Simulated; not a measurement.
Cu16H: results and run times by method

The system is a supercell of composition Cu16H. A run at the r²SCAN level (17 atoms, 4×4×4 k mesh) needed 18 s, on one NVIDIA H100 GPU and 2 threads of an AMD EPYC 7R13 (Zen 3). Every run below took under a minute.

Cell: 17 atoms, edges of 6.288 Å, angles of 109.5°, 11.26 Å³ per atom. Single points with forces, computed with an electronic-structure code. Settings: a 4×4×4 k mesh; no spin polarisation. Each one ran with one NVIDIA H100 GPU and 2 threads of an AMD EPYC 7R13 (Zen 3).

Method  Basis                         Gap (eV)  Largest force (eV/Å)  Wall time
LDA     PAW (an earlier set), 420 eV  none      0.024                 14 s
PBEsol  PAW (an earlier set), 420 eV  none      0.009                 14 s
r²SCAN  PAW (an earlier set), 500 eV  none      0.013                 18 s

No ratio to LDA is drawn for r²SCAN, since the runs differ in settings.

Each time is the wall time of a single run on a host shared with other jobs, which makes it rough. Other jobs may have used the GPU too. The program was a development build of December 2026, and later builds may differ in speed. Results belong to these settings; their convergence is not shown here.
